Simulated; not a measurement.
# Timings for GeSiH4OCl2: r²SCAN, CCSD(T) and more

GeSiH4OCl2 (SMILES [SiH3][O][GeH]([Cl])[Cl]) has 9 atoms, and is taken here as neutral and with spin multiplicity 1. A run at the CCSD(T)/def2-SVP level (120 basis functions) finished in 14 s, on 2 threads of an Intel Xeon Platinum 8259CL (Cascade Lake). Every run below took under a minute.

Neighbour distances include: Ge–Cl 2.17 Å, Ge–O 1.76 Å, Si–O 1.68 Å, Ge–H 1.53 Å. Single points, run with an electronic-structure code. Each run used 2 threads of an Intel Xeon Platinum 8259CL (Cascade Lake).

| Method | Basis | Energy (hartree) | Correlation energy (hartree) | Wall time | Notes |
| --- | --- | --- | --- | --- | --- |
| MP2 | def2-TZVPP (261 functions) | −3361.71408 | −0.98408 | 9.3 s | 25 frozen orbitals |
| CCSD(T) | def2-SVP (120 functions) | −3360.77610 | −0.83381 | 14 s | 25 frozen orbitals |

No ratio is drawn from the two times, since the runs differ in settings.

Another geometry was used too. Neighbour distances include: Ge–Cl 2.09 Å, Ge–O 1.72 Å, Si–O 1.63 Å, Ge–H 1.51 Å. Single point, computed with an electronic-structure code. Settings: def2-SVP (120 functions); no search from other starts. r²SCAN-D4 took 2.7 s on 2 threads of an Intel Xeon Platinum 8259CL (Cascade Lake). Result: energy −3363.83694 hartree, HOMO–LUMO gap 6.73 eV.

The CCSD(T)/def2-SVP run was launched with `dft run input.yaml --threads 2 --pin off --max-ram 4350MiB --events-out events.jsonl --progress --plain --runs-dir runs`.

Times are wall-clock times, each measured once on a host shared with other jobs, which makes it rough. The times of the program are those of a development build of December 2026. Unless noted, its times include a search for a lower state from other starts. Results belong to these settings; their convergence is not shown here.
